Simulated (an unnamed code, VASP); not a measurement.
# NbMo15S32: PBEsol and HSE06

The system is a slab of composition NbMo15S32. A run at the HSE06 level (48 atoms, 1×1×1 k mesh) needed 35 s in the unnamed code, on one NVIDIA GB200 GPU and 8 threads of an Arm Neoverse V2.

Cell: 48 atoms, edges of 12.562, 12.562 and 18.000 Å, angles of 90°, 90° and 120°. Single point with forces, populations and analysis of states, computed with the unnamed code. Settings: plane waves to 420 eV with PAW; a 1×1×1 k mesh; spin-polarised. HSE06 took 35 s on one NVIDIA GB200 GPU and 8 threads of an Arm Neoverse V2. Result: largest force 0.156 eV/Å.

At one k point in this cell, the results of HSE06 may be off.

The cell is the same as above. Single point with forces, stress and populations, run with VASP 6.6.1. Settings: plane waves to 400 eV with PAW (Mo_sv, Nb_sv, S); a 1×1×1 k mesh; spin-polarised; PBEsol. Result: largest force 0.013 eV/Å.

A busy host probably lengthened the run of PBEsol.

The HSE06 run was launched with `dft run in.yaml --threads 8 --pin off --max-ram 118750MiB --runs-dir r --events-out ev --progress --plain --backend cuda --devices 0, --max-vram 170GiB`.

Times are wall-clock times, each measured once on a host shared with other jobs, which makes it rough. Other jobs may have used the GPU too. The unnamed code was a development build of December 2026, and later builds may differ in speed. With spin, its times can include a search for a lower state. Results belong to these settings; their convergence is not shown here.
